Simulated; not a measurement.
# C4H6FN: results and run times by method

C4H6FN (SMILES C=C(F)C=CN) has 12 atoms, and is taken here as neutral and with spin multiplicity 1. A run at the CCSD(T)/def2-SVP level (114 basis functions) needed 21 s, on 2 threads of an Arm Neoverse V2. Every run below took under a minute.

Neighbour distances include: C–F 1.37 Å, C–N 1.37 Å, C–C 1.34 to 1.45 Å, N–H 1.01 Å. Single points, run with an electronic-structure code. Each one ran with 2 threads of an Arm Neoverse V2.

| Method | Basis | Energy (hartree) | Correlation energy (hartree) | Wall time | Notes |
| --- | --- | --- | --- | --- | --- |
| MP2 | def2-TZVPP (270 functions) | −310.03641 | −1.10017 | 9.9 s | 6 frozen orbitals |
| CCSD(T) | def2-SVP (114 functions) | −309.53176 | −0.95607 | 21 s | 6 frozen orbitals |

No cost ratio is given, since the runs differ in settings.

Another geometry was used too. Neighbour distances include: C–F 1.36 Å, C–N 1.37 Å, C–C 1.33 to 1.44 Å, N–H 1.01 Å. Single point, run with an electronic-structure code. Settings: def2-SVP (114 functions); no search from other starts. r²SCAN-D4 took 2.3 s on 2 threads of an Arm Neoverse V2. Result: energy −310.19409 hartree, HOMO–LUMO gap 3.97 eV.

The CCSD(T)/def2-SVP run was launched with `dft run input.yaml --threads 2 --pin off --max-ram 5220MiB --events-out events.jsonl --progress --plain --runs-dir runs`.

Times are wall-clock times, each measured once on a host shared with other jobs, which makes it rough. The program was a development build of December 2026, and later builds may differ in speed. Unless noted, its times include a search for a lower state from other starts. Results belong to these settings; their convergence is not shown here.
